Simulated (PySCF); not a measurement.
# What CAM-B3LYP and PBE0 cost for C4H13NP2Si2

C4H13NP2Si2 (SMILES C1CCN([SiH]2P[SiH2]P2)C1) has 22 atoms, and is taken here as neutral and with spin multiplicity 1. An NMR calculation at the PBE0/pcSseg-1 level (246 basis functions) took 72 s in PySCF, on 1 thread of an Intel Xeon Platinum 8375C (Ice Lake). Every run below took under five minutes.

Neighbour distances include: Si–P 2.28 to 2.29 Å, Si–N 1.73 Å, C–N 1.45 Å, C–C 1.54 Å. NMR calculations, run with PySCF 2.14.0 (with in-house routines). Settings: pcSseg-1 (246 functions); density fitting. Hardware for each run: 1 thread of an Intel Xeon Platinum 8375C (Ice Lake).

| Method | Mean C shielding (ppm) | Mean H shielding (ppm) | HOMO–LUMO gap (eV) | Wall time | Notes |
| --- | --- | --- | --- | --- | --- |
| CAM-B3LYP | 145.3 | 28.69 | 8.56 | 77 s |  |
| PBE0 | 147.1 | 28.53 | 6.19 | 72 s | also field gradients and fields on a grid |

No cost ratio is given, since the runs differ in settings.

Times are wall-clock times, each measured once on a host shared with other jobs, which makes it rough. The results hold for the settings shown, and need not be converged.
